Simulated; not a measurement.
# How long does CCSD(T) take for SiH2SO2?

SiH2SO2 has 6 atoms, and is taken here as neutral and with spin multiplicity 1. A run at the CCSD(T)/def2-TZVPP level (174 basis functions) took 41 s, on 2 threads of an Arm Neoverse V2. Every run below took under a minute.

Neighbour distances: S–O 1.68 Å, Si–O 1.51 to 1.62 Å, S–H 1.34 Å, Si–H 1.47 Å. Single points, computed with an electronic-structure code. Settings: def2-TZVPP (174 functions). Each run used 2 threads of an Arm Neoverse V2.

| Method | Energy (hartree) | Correlation energy (hartree) | HOMO–LUMO gap (eV) | Wall time | Notes |
| --- | --- | --- | --- | --- | --- |
| PBE-D4 | −838.97683 | – | – | 1.8 s |  |
| r²SCAN-D4 | −839.31914 | – | – | 3.9 s |  |
| B3LYP-D4 | −839.49127 | – | – | 2.4 s |  |
| PBE0-D4 | −839.02269 | – | 5.79 | 2.3 s |  |
| ωB97M-V | −839.36566 | – | – | 8.0 s |  |
| CCSD(T) | −838.27162 | −0.81261 | – | 41 s | 12 frozen orbitals |

On like hardware and at like settings, r²SCAN-D4 took about 2.2 times as long as PBE-D4, ωB97M-V about 4.6 times and CCSD(T) about 23 times.

The CCSD(T) run was launched with `dft run in.yaml --threads 2 --pin off --events-out ev --progress --plain --max-ram 4352MiB`.

Each time is the wall time of a single run on a host shared with other jobs, which makes it rough. The times of the program are those of a development build of December 2026. Unless noted, its times include a search for a lower state from other starts. Results belong to these settings; their convergence is not shown here.
